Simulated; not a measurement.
# How long does HSE06 take for Ga4Sb3P?

The system is a crystal of composition Ga4Sb3P. A run at the HSE06 level (8 atoms, 4×4×2 k mesh) finished in 4.6 min, on 4 threads of an Arm Neoverse V2.

Cell: 8 atoms, space group Cm, edges of 8.114, 8.114 and 7.277 Å, angles of 116.7°, 116.7° and 30.1°, 26.55 Å³ per atom. Single points with forces, stress and bands on a path, run with an electronic-structure code. Settings: no spin polarisation. Each one ran with 4 threads of an Arm Neoverse V2.
- PBE (plane waves to 420 eV with PAW; 6×6×4 mesh): 29 s; no gap, pressure 2.0 GPa, largest force 0.080 eV/Å
- r²SCAN (plane waves to 500 eV with PAW; 6×6×4 mesh): 44 s; gap 0.03 eV, pressure 0.0 GPa, largest force 0.001 eV/Å
- HSE06 (plane waves to 420 eV with PAW; 4×4×2 mesh): 4.6 min; gap 0.21 eV, pressure 0.2 GPa, largest force 0.060 eV/Å

No ratio to PBE is drawn for r²SCAN or HSE06, since the runs differ in settings.

Starting cell: 8 atoms, space group Cm, edges of 7.384, 7.384 and 7.395 Å, angles of 99.7°, 99.7° and 33.7°, 27.49 Å³ per atom. Relaxation of cell and atoms, run with an electronic-structure code. Settings: plane waves to 500 eV with PAW; a 6×6×4 k mesh; no spin polarisation. r²SCAN took 45 s on 4 threads of an AMD EPYC 9R45 (Zen 5). Result: relaxed volume 26.49 Å³/atom, gap 0.11 eV.

The HSE06 run was launched with `dft run input.yaml --threads 4 --pin off --max-ram 6451MiB --backend cpu --events-out ev --progress --plain --runs-dir out`.

Times are wall-clock times, each measured once on a host shared with other jobs, which makes it rough. The times of the program are those of a development build of December 2026. Gaps are read on the k mesh, which can miss the band edges. Results belong to these settings; their convergence is not shown here.
